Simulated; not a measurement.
C2H12InNSi at 11 levels of theory: results, times and hardware

C2H12InNSi (SMILES [CH3][InH-]([CH3])[NH2+][SiH3]) has 17 atoms, and is taken here as neutral and with spin multiplicity 1. A run at the CCSD(T)/def2-SVP level (146 basis functions) finished in 30 s, on 4 threads of an Arm Neoverse V1. Every run below took under a minute.

Neighbour distances include: In–N 2.47 Å, In–C 2.17 Å, Si–N 1.76 Å, In–H 1.75 Å. Single points, run with an electronic-structure code. Settings: core potential. Each one ran with 4 threads of an Arm Neoverse V1.

Method     Basis                       Energy (hartree)  Correlation energy (hartree)  HOMO–LUMO gap (eV)  Dipole (D)  Wall time  Notes
BLYP-D4    def2-TZVPP (353 functions)  −617.77626        –                             4.08                –           5.5 s
revPBE-D4  def2-TZVPP (353 functions)  −617.85908        –                             4.19                –           4.1 s
B97M-V     def2-TZVPP (353 functions)  −617.80754        –                             4.52                –           19 s
r²SCAN-D4  def2-TZVPP (353 functions)  −617.84641        –                             4.81                3.48        9.5 s      also forces
HSE06-D4   def2-TZVPP (353 functions)  −617.58171        –                             5.34                –           8.0 s
LC-ωPBE    def2-TZVPP (353 functions)  −617.75172        –                             10.78               –           6.0 s
PBE0-D4    def2-TZVPP (353 functions)  −617.59966        –                             6.10                –           7.5 s
B2PLYP     def2-TZVPP (353 functions)  −617.41933        –                             –                   –           14 s       12 frozen orbitals
MP2        def2-TZVPP (353 functions)  −616.41447        −1.02880                      –                   –           11 s       12 frozen orbitals
RPA@PBE    def2-TZVPP (353 functions)  −617.02395        −1.70706                      –                   –           15 s       12 frozen orbitals
CCSD(T)    def2-SVP (146 functions)    −615.89971        −0.78288                      –                   –           30 s       12 frozen orbitals

On like hardware and at like settings, B2PLYP/def2-TZVPP took about 2.5 times as long as BLYP-D4/def2-TZVPP, MP2/def2-TZVPP about 2.0 times and RPA@PBE/def2-TZVPP about 2.7 times. No ratio to BLYP-D4/def2-TZVPP is drawn for r²SCAN-D4/def2-TZVPP or CCSD(T)/def2-SVP, since the runs differ in settings.

The CCSD(T)/def2-SVP run was launched with:
    dft run in.yaml --threads 4 --pin off --events-out ev --progress --plain --max-ram 11315MiB

Each time is the wall time of a single run on a shared host, where other jobs can slow it. The times of the program are those of a development build of December 2026. Unless noted, its times include a search for a lower state from other starts. Results belong to these settings; their convergence is not shown here.
